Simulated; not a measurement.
How long does CCSD(T) take for C2H6ClFSi?

C2H6ClFSi (SMILES FCC[SiH2]Cl) has 11 atoms, and is taken here as neutral and with spin multiplicity 1. A run at the CCSD(T)/def2-TZVPP level (261 basis functions) needed 4.9 min, on 4 threads of an Arm Neoverse N1.

Neighbour distances include: Si–Cl 2.06 Å, Si–C 1.87 Å, C–F 1.39 Å, C–C 1.51 Å. Single points, run with an electronic-structure code. Each run used 4 threads of an Arm Neoverse N1.

Method     Basis                       Energy (hartree)  Correlation energy (hartree)  HOMO–LUMO gap (eV)  Dipole (D)  Wall time  Notes
PBE-D4     def2-TZVPP (261 functions)  −928.96700        –                             6.73                2.26        4.4 s      also forces
r²SCAN-D4  def2-TZVPP (261 functions)  −929.36209        –                             7.47                2.34        9.0 s      also forces
B3LYP-D4   def2-TZVPP (261 functions)  −929.56307        –                             8.54                2.36        8.5 s      also forces
PBE0-D4    def2-TZVPP (261 functions)  −929.04817        –                             8.98                –           5.5 s
ωB97X-V    def2-TZVPP (261 functions)  −929.34087        –                             13.44               –           14 s
B2PLYP     def2-TZVPP (261 functions)  −929.12739        –                             –                   –           9.5 s      13 frozen orbitals
MP2        def2-QZVPP (491 functions)  −928.26577        −0.98202                      –                   –           38 s       13 frozen orbitals
CCSD(T)    def2-TZVPP (261 functions)  −928.24861        −0.99472                      –                   –           4.9 min    13 frozen orbitals

With matching settings and hardware, r²SCAN-D4/def2-TZVPP took about 2.1 times as long as PBE-D4/def2-TZVPP, and B3LYP-D4/def2-TZVPP about 2.0 times. No ratio to PBE-D4/def2-TZVPP is drawn for the other higher levels, since the runs differ in settings.

The CCSD(T)/def2-TZVPP run was launched with:
    dft run in.yaml --threads 4 --pin off --events-out ev --progress --plain --max-ram 10444MiB

Each time is the wall time of a single run on a shared host, where other jobs can slow it. The times of the program are those of a development build of December 2026. Unless noted, its times include a search for a lower state from other starts. The results hold for the settings shown, and need not be converged.
